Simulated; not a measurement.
# How long does HSE06 take for In2Si22O48?

The system is a supercell of composition In2Si22O48 with a charge of −2 per cell. A run at the HSE06 level (72 atoms, 1×1×1 shifted k mesh) needed 27 s, on one NVIDIA GB300 GPU and 8 threads of an Arm Neoverse V2. Every run below took under a minute.

Cell: 72 atoms, edges of 9.902, 9.902 and 10.886 Å, angles of 90°, 90° and 120°, 12.84 Å³ per atom. Single point with forces, populations and analysis of states, computed with an electronic-structure code. Settings: plane waves to 420 eV with PAW; a 1×1×1 shifted k mesh; no spin polarisation; symmetry off. HSE06 took 27 s on one NVIDIA GB300 GPU and 8 threads of an Arm Neoverse V2. Result: gap 6.15 eV, largest force 0.499 eV/Å.

Starting cell: 72 atoms, edges of 9.902, 9.902 and 10.886 Å, angles of 90°, 90° and 120°, 12.84 Å³ per atom. Its atoms' positions may differ from those above. Relaxation of the atoms, computed with an electronic-structure code. Further output: populations. Settings: plane waves to 420 eV with PAW; a 1×1×1 shifted k mesh; no spin polarisation; symmetry off. PBEsol took 20 s on one NVIDIA GB300 GPU and 8 threads of an Arm Neoverse V2. Result: gap 4.27 eV.

The HSE06 run was launched with `dft run in.yaml --threads 8 --pin off --max-ram 76000MiB --runs-dir r --events-out ev --progress --plain --backend cuda --devices 0,`.

Times are wall-clock times, each measured once on a host shared with other jobs, which makes it rough. Other jobs may have used the GPU too. The program was a development build of December 2026, and later builds may differ in speed. Gaps lie between the cell's highest filled and lowest empty level on the k mesh. The 1×1×1 mesh is coarse, and a denser one would cost more. The results hold for the settings shown, and need not be converged.
